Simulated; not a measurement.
# SnGeH5: results and run times by method

SnGeH5 has 7 atoms, and is taken here as neutral and with spin multiplicity 2. A run at the B3LYP/def2-TZVP level (128 basis functions) finished in 8.1 s, on 1 thread of an Arm Neoverse V1. Every run below took under ten seconds.

Neighbour distances: Sn–Ge 2.60 Å, Sn–H 1.71 to 1.72 Å, Ge–H 1.54 Å. Single points, run with an electronic-structure code. Settings: def2-TZVP (128 functions); unrestricted; core potential. Hardware for each run: 1 thread of an Arm Neoverse V1.

| Method | Energy (hartree) | Wall time |
| --- | --- | --- |
| PBE | −2293.91943 | 5.1 s |
| HF | −2291.58485 | 3.9 s |
| B3LYP | −2294.37968 | 8.1 s |

No ratio to PBE is drawn for B3LYP, because of searches for a lower state.

The B3LYP run was launched with `dft run in.yaml --threads 1 --pin off --max-ram 3480MiB --events-out events.jsonl --progress --plain --runs-dir runs`.

Times are wall-clock times, each measured once on a shared host, where other jobs can slow it. The program was a development build of December 2026, and later builds may differ in speed. Unless noted, its times include a search for a lower state from other starts. Results belong to these settings; their convergence is not shown here.
